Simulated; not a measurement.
Timings for CW: PBE, PBE0 and more

CW has 2 atoms, and is taken here with a charge of +2 and with spin multiplicity 1. A run at the PBE0-D4/def2-SVP level (46 basis functions) took 0.60 s, on 2 threads of a virtual AMD Turin (Zen 5). Every run below took under ten seconds.

Neighbour distances: W–C 1.65 Å. Single points, run with an electronic-structure code. Settings: core potential. Each one ran with 2 threads of a virtual AMD Turin (Zen 5).

Method     Basis                    Energy (hartree)  Wall time  Notes
LDA        def2-TZVPP               −103.58109        1.5 s
PBE-D4     def2-TZVPP               −104.06394        4.0 s
r²SCAN-D4  def2-TZVPP               −104.06866        5.3 s
B3LYP-D4   def2-TZVPP               −104.09530        0.89 s
PBE0-D4    def2-SVP (46 functions)  −103.95342        0.60 s
ωB97M-V    def2-TZVPP               −103.98281        2.3 s
B2PLYP     def2-TZVPP               −103.94212        2.4 s      1 frozen orbital

At the same numerical settings on the same kind of machine, r²SCAN-D4/def2-TZVPP took about 1.3 times as long as PBE-D4/def2-TZVPP, ωB97M-V/def2-TZVPP about 0.56 times and B2PLYP/def2-TZVPP about 0.60 times. A ratio under one can come from fewer iterations or a quieter host. No ratio to PBE-D4/def2-TZVPP is drawn for B3LYP-D4/def2-TZVPP or PBE0-D4/def2-SVP, because of different settings or a very short run.

The PBE0-D4/def2-SVP run was launched with:
    dft run input.yaml --threads 2 --pin off --max-ram 5120MiB --backend cpu --events-out ev --progress --plain --runs-dir out

Each time is the wall time of a single run on a shared host, where other jobs can slow it. The program was a development build of December 2026, and later builds may differ in speed. Unless noted, its times include a search for a lower state from other starts. The results hold for the settings shown, and need not be converged.
